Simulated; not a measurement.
# What HF and r²SCAN cost for SnNH2O

SnNH2O has 5 atoms, and is taken here with a charge of −1 and with spin multiplicity 1. A run at the r²SCAN-D4/def2-SVPD level (91 basis functions) took 2.2 s, on 1 thread of an Arm Neoverse V1. Every run below took under ten seconds.

Neighbour distances: Sn–O 2.09 Å, Sn–N 2.13 Å, N–O 1.47 Å, N–H 1.02 Å. No bond of normal length joins SnNHO and H, which come within 2.14 Å. Single points, run with an electronic-structure code. Each one ran with 1 thread of an Arm Neoverse V1.
- r²SCAN-D4 (def2-SVPD, 91 functions; no search from other starts; core potential): 2.2 s; energy −345.35121 hartree
- HF (STO-3G, 39 functions): 0.48 s; energy −6091.78386 hartree

No ratio is drawn from the two times, since the runs differ in settings.

The r²SCAN-D4/def2-SVPD run was launched with `dft run input.yaml --threads 1 --pin off --max-ram 2610MiB --events-out events.jsonl --progress --plain --runs-dir runs`.

Each time is the wall time of a single run on a host shared with other jobs, which makes it rough. The times of the program are those of a development build of December 2026. Unless noted, its times include a search for a lower state from other starts. Results belong to these settings; their convergence is not shown here.
